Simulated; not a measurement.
# The cost of calculations on Ga2H2O2I4

Ga2H2O2I4 has 10 atoms, and is taken here with a charge of +1 and with spin multiplicity 2. A run at the PBE0-D4/def2-TZVP level (370 basis functions) finished in 16 s, on one NVIDIA H100 GPU and 2 threads of an AMD EPYC 7R13 (Zen 3). Every run below took under a minute.

Neighbour distances: Ga–I 2.49 to 2.51 Å, Ga–Ga 2.98 Å, Ga–O 1.97 Å, O–H 0.98 Å. Single points, run with an electronic-structure code. Settings: def2-TZVP (370 functions); unrestricted; no search from other starts; core potential. Each one ran with one NVIDIA H100 GPU and 2 threads of an AMD EPYC 7R13 (Zen 3).

| Method | Energy (hartree) | Wall time | Notes |
| --- | --- | --- | --- |
| PBE-D4 | −5191.53462 | 7.5 s | started from an earlier run |
| CAM-B3LYP-D4 | −5192.48984 | 14 s | started from an earlier run |
| PBE0-D4 | −5191.69644 | 16 s |  |

No ratio to PBE-D4 is drawn for CAM-B3LYP-D4 or PBE0-D4, because of different settings or a start from an earlier run.

The PBE0-D4 run was launched with `dft run in.yaml --threads 2 --pin off --events-out ev --progress --plain --max-ram 22528MiB --backend cuda --devices 0, --max-vram 18GiB`.

Each time is the wall time of a single run on a host shared with other jobs, which makes it rough. Other jobs may have used the GPU too. The program was a development build of December 2026, and later builds may differ in speed. Results belong to these settings; their convergence is not shown here.
